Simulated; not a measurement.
# What r²SCAN and r²SCANh cost for VNH4O3

VNH4O3 (SMILES [NH2][V](=[O])([OH])[OH]) has 9 atoms, and is taken here as neutral and with spin multiplicity 3, which need not be its ground state. A run at the r²SCANh/x2c-TZVPPall level (244 basis functions) needed 38 s, on 4 threads of an Intel Xeon Platinum 8259CL (Cascade Lake). Every run below took under a minute.

Neighbour distances: V–O 1.55 to 1.78 Å, V–N 1.82 Å, O–H 0.96 Å, N–H 1.01 Å. Single point, run with an electronic-structure code. Settings: x2c-TZVPPall (244 functions); unrestricted. r²SCANh took 38 s on 4 threads of an Intel Xeon Platinum 8259CL (Cascade Lake). Result: energy −1232.27251 hartree.

Another geometry was used too. Neighbour distances: V–O 1.56 to 1.78 Å, V–N 1.83 Å, O–H 0.97 Å, N–H 1.02 Å. Single point, run with an electronic-structure code. Settings: def2-SVP (107 functions); unrestricted; no search from other starts. r²SCAN-D4 took 5.4 s on 2 threads of an Intel Xeon Platinum 8375C (Ice Lake). Result: energy −1226.36921 hartree.

The r²SCANh/x2c-TZVPPall run was launched with `dft run in.yaml --threads 4 --pin off --events-out ev --progress --plain --max-ram 10444MiB`.

Times are wall-clock times, each measured once on a host shared with other jobs, which makes it rough. The times of the program are those of a development build of December 2026. Unless noted, its times include a search for a lower state from other starts. Results belong to these settings; their convergence is not shown here.
